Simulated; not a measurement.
# Timings for Ta3: PBE, RPA@PBE and more

Ta3 has 3 atoms, and is taken here with a charge of −1 and with spin multiplicity 3, which need not be its ground state. A run at the RPA@PBE/def2-TZVPD level (129 basis functions) finished in 5.5 s, on 4 threads of an Intel Xeon 6975P-C (Granite Rapids), building on an earlier run. Every run below took under a minute.

Neighbour distances: Ta–Ta 2.40 to 2.59 Å. Single points, computed with an electronic-structure code. Settings: def2-TZVPD (129 functions); unrestricted; no search from other starts; core potential; started from an earlier run. Each one ran with 4 threads of an Intel Xeon 6975P-C (Granite Rapids).

| Method | Energy (hartree) | Correlation energy (hartree) | Wall time | Notes |
| --- | --- | --- | --- | --- |
| BLYP-D4 | −170.83220 | – | 7.5 s |  |
| PBE-D4 | −170.98097 | – | 4.5 s |  |
| r²SCAN-D4 | −170.92283 | – | 10 s |  |
| BHLYP-D4 | −170.41675 | – | 6.5 s |  |
| LC-ωPBE | −170.75245 | – | 16 s |  |
| r²SCANh-D4 | −170.84949 | – | 10 s |  |
| RPA@PBE | −170.27212 | −1.56369 | 5.5 s | no frozen orbitals |

No ratio to PBE-D4 is drawn for the higher levels, because of a start from an earlier run. The highest filled level lies above zero in at least one run, where the extra charge is then held only by the finite basis. ⟨S²⟩ of the unrestricted determinant reaches 4.08, against 2.00 for a pure spin state.

The RPA@PBE run was launched with `dft run in.yaml --threads 4 --pin off --events-out ev --progress --plain --max-ram 3916MiB`.

Each time is the wall time of a single run on a host shared with other jobs, which makes it rough. The times of the program are those of a development build of December 2026. The results hold for the settings shown, and need not be converged.
